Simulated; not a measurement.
# AlBSiNH5ClF: results and run times by method

AlBSiNH5ClF (SMILES B[NH][AlH][SiH](F)Cl) has 11 atoms, and is taken here as neutral and with spin multiplicity 1. A run at the CCSD(T)/def2-TZVPP level (289 basis functions) needed 6.5 min, on 4 threads of an Arm Neoverse V1.

Neighbour distances include: Si–Cl 2.06 Å, Al–Si 2.46 Å, Si–F 1.60 Å, Al–N 1.80 Å. Single points, computed with an electronic-structure code. Each run used 4 threads of an Arm Neoverse V1.

| Method | Basis | Energy (hartree) | Correlation energy (hartree) | HOMO–LUMO gap (eV) | Dipole (D) | Wall time | Notes |
| --- | --- | --- | --- | --- | --- | --- | --- |
| LDA | def2-TZVPP (289 functions) | −1169.75966 | – | 3.64 | – | 3.2 s |  |
| BLYP-D4 | def2-TZVPP (289 functions) | −1174.83030 | – | 3.84 | – | 4.4 s |  |
| B97M-V | def2-TZVPP (289 functions) | −1174.57139 | – | 4.18 | – | 16 s |  |
| r²SCAN-D4 | def2-TZVPP (289 functions) | −1174.68340 | – | 4.30 | 2.87 | 9.0 s | also forces |
| CAM-B3LYP-D4 | def2-TZVPP (289 functions) | −1174.82797 | – | 8.03 | – | 9.0 s |  |
| HSE06-D4 | def2-TZVPP (289 functions) | −1174.24636 | – | 4.98 | – | 8.0 s |  |
| PBE0-D4 | def2-TZVPP (289 functions) | −1174.27609 | – | 5.75 | – | 8.0 s |  |
| B2PLYP | def2-TZVPP (289 functions) | −1174.36798 | – | – | – | 12 s | 18 frozen orbitals |
| MP2 | def2-QZVPP (531 functions) | −1173.18540 | −1.01954 | – | – | 51 s | 18 frozen orbitals |
| RPA@PBE | def2-TZVPP (289 functions) | −1173.61755 | −1.56624 | – | – | 8.0 s | 18 frozen orbitals |
| CCSD(T) | def2-TZVPP (289 functions) | −1173.15869 | −1.03070 | – | – | 6.5 min | 18 frozen orbitals |

With matching settings and hardware, B2PLYP/def2-TZVPP took about 2.8 times as long as BLYP-D4/def2-TZVPP, RPA@PBE/def2-TZVPP about 1.8 times and CCSD(T)/def2-TZVPP about 90 times. No ratio to BLYP-D4/def2-TZVPP is drawn for r²SCAN-D4/def2-TZVPP, PBE0-D4/def2-TZVPP or MP2/def2-QZVPP, because of different settings or possibly different loads on the hosts.

The CCSD(T)/def2-TZVPP run was launched with `dft run in.yaml --threads 4 --pin off --events-out ev --progress --plain --max-ram 10444MiB`.

Times are wall-clock times, each measured once on a shared host, where other jobs can slow it. The program was a development build of December 2026, and later builds may differ in speed. Unless noted, its times include a search for a lower state from other starts. Results belong to these settings; their convergence is not shown here.
